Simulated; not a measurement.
# What PBE and r²SCAN cost for V2GaC

The system is a crystal of composition V2GaC. A relaxation of cell and atoms at the r²SCAN level (8 atoms, 15×15×4 k mesh) needed 2.7 min, on 1 thread of an Arm Neoverse V2. Every run below took under five minutes.

Starting cell: 8 atoms, space group P6_3/mmc, edges of 2.919, 2.919 and 12.789 Å, angles of 90°, 90° and 120°, 11.80 Å³ per atom. Relaxations of cell and atoms, computed with an electronic-structure code. Settings: no spin polarisation.
- PBE (plane waves to 420 eV with PAW; 12×12×4 mesh): 59 s on 1 thread of an Intel Xeon Platinum 8488C (Sapphire Rapids); relaxed volume 11.99 Å³/atom, no gap
- r²SCAN (plane waves to 500 eV with PAW; 15×15×4 mesh): 2.7 min on 1 thread of an Arm Neoverse V2; relaxed volume 11.78 Å³/atom, no gap

No cost ratio is given, since the runs differ in hardware and settings.

The r²SCAN run was launched with `dft run input.yaml --threads 1 --pin off --max-ram 2560MiB --backend cpu --events-out ev --progress --plain --runs-dir out`.

Times are wall-clock times, each measured once on a shared host, where other jobs can slow it. The times of the program are those of a development build of December 2026. The results hold for the settings shown, and need not be converged.
